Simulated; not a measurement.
# The cost of calculations on Al2NH7O4F

Al2NH7O4F has 15 atoms, and is taken here as neutral and with spin multiplicity 2. A run at the CCSD(T)/def2-TZVPP level (368 basis functions) needed 52 s, on one NVIDIA H100 GPU and 4 threads of an AMD EPYC 7R13 (Zen 3).

Neighbour distances include: Al–Al 2.70 Å, Al–F 1.65 Å, Al–O 1.72 to 1.94 Å, Al–N 1.89 Å. No bond of normal length joins Al2NH4O3F and H3O, which come within 1.22 Å. The geometry comes from a search for a transition state. Single points, run with an electronic-structure code. Settings: unrestricted.

| Method | Basis | Energy (hartree) | Correlation energy (hartree) | Wall time | Hardware | Notes |
| --- | --- | --- | --- | --- | --- | --- |
| LDA | def2-TZVPP (368 functions) | −939.79995 | – | 3.8 s | 1 × NVIDIA H100 + 4 threads, AMD EPYC 7R13 (Zen 3) |  |
| PBE-D4 | def2-TZVPP (368 functions) | −944.38916 | – | 3.5 s | 1 × NVIDIA H100 + 4 threads, AMD EPYC 7R13 (Zen 3) |  |
| B97M-V | def2-TZVPP (368 functions) | −944.86370 | – | 4.0 s | 1 × NVIDIA H100 + 4 threads, AMD EPYC 7R13 (Zen 3) |  |
| r²SCAN-D4 | def2-TZVPP (368 functions) | −944.87790 | – | 3.2 s | 1 × NVIDIA H100 + 4 threads, AMD EPYC 7R13 (Zen 3) |  |
| HF | STO-3G (55 functions) | −929.46681 | – | 0.71 s | 4 threads, AMD EPYC 7R13 (Zen 3) |  |
| B3LYP-D4 | def2-TZVPP (368 functions) | −945.19968 | – | 4.2 s | 1 × NVIDIA H100 + 4 threads, AMD EPYC 7R13 (Zen 3) |  |
| PBE0-D4 | def2-TZVPP (368 functions) | −944.43222 | – | 2.9 s | 1 × NVIDIA H100 + 4 threads, AMD EPYC 7R13 (Zen 3) |  |
| ωB97M-V | def2-TZVPP (368 functions) | −944.96114 | – | 4.2 s | 1 × NVIDIA H100 + 4 threads, AMD EPYC 7R13 (Zen 3) |  |
| PBE-QIDH | def2-TZVPP (368 functions) | −944.19774 | – | 3.4 s | 1 × NVIDIA H100 + 4 threads, AMD EPYC 7R13 (Zen 3) | 16 frozen orbitals |
| MP2 | def2-QZVPP (692 functions) | −943.60368 | −1.75693 | 6.0 s | 1 × NVIDIA H100 + 4 threads, AMD EPYC 7R13 (Zen 3) | 16 frozen orbitals |
| RPA@PBE | def2-TZVPP (368 functions) | −944.19123 | −2.48501 | 7.0 s | 1 × NVIDIA H100 + 4 threads, AMD EPYC 7R13 (Zen 3) | 16 frozen orbitals |
| CCSD(T) | def2-TZVPP (368 functions) | −943.50567 | −1.69652 | 52 s | 1 × NVIDIA H100 + 4 threads, AMD EPYC 7R13 (Zen 3) | 16 frozen orbitals |

No ratio to PBE-D4/def2-TZVPP is drawn for the higher levels, because of different settings or searches for a lower state.

The CCSD(T)/def2-TZVPP run was launched with `dft run in.yaml --threads 4 --pin off --events-out ev --progress --plain --max-ram 46080MiB --backend cuda --devices 0, --max-vram 37GiB`.

Each time is the wall time of a single run on a host shared with other jobs, which makes it rough. Other jobs may have used the GPU too. The times of the program are those of a development build of December 2026. Unless noted, its times include a search for a lower state from other starts. Results belong to these settings; their convergence is not shown here.
